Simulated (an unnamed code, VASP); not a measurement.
# YScO3 at 2 levels of theory: results, times and hardware

The system is a crystal of composition YScO3. A relaxation of cell and atoms at the r²SCAN+rVV10 level (10 atoms, 6×6×6 k mesh) needed 78 s in the unnamed code, on 4 threads of an Arm Neoverse V1.

Starting cell: 10 atoms, space group R-3, edges of 5.815 Å, angles of 56.6°, 12.82 Å³ per atom. Relaxation of cell and atoms, run with the unnamed code. Settings: plane waves to 500 eV with PAW; a 6×6×6 k mesh; no spin polarisation. r²SCAN+rVV10 took 78 s on 4 threads of an Arm Neoverse V1. Result: relaxed volume 12.94 Å³/atom, gap 5.05 eV.

The cell is the same as at the start above. Single point with forces and stress, run with VASP 6.6.1. Settings: plane waves to 600 eV with PAW (O, Sc_sv, Y_sv); a 6×6×6 k mesh; no spin polarisation; PBEsol. Result: gap 4.46 eV, pressure 0.3 GPa, largest force 0.061 eV/Å.

The r²SCAN+rVV10 run was launched with `dft run input.yaml --threads 4 --pin off --max-ram 4608MiB --backend cpu --events-out ev --progress --plain --runs-dir out`.

Each time is the wall time of a single run on a shared host, where other jobs can slow it. The unnamed code was a development build of December 2026, and later builds may differ in speed. Gaps are read on the k mesh, which can miss the band edges. Results belong to these settings; their convergence is not shown here.
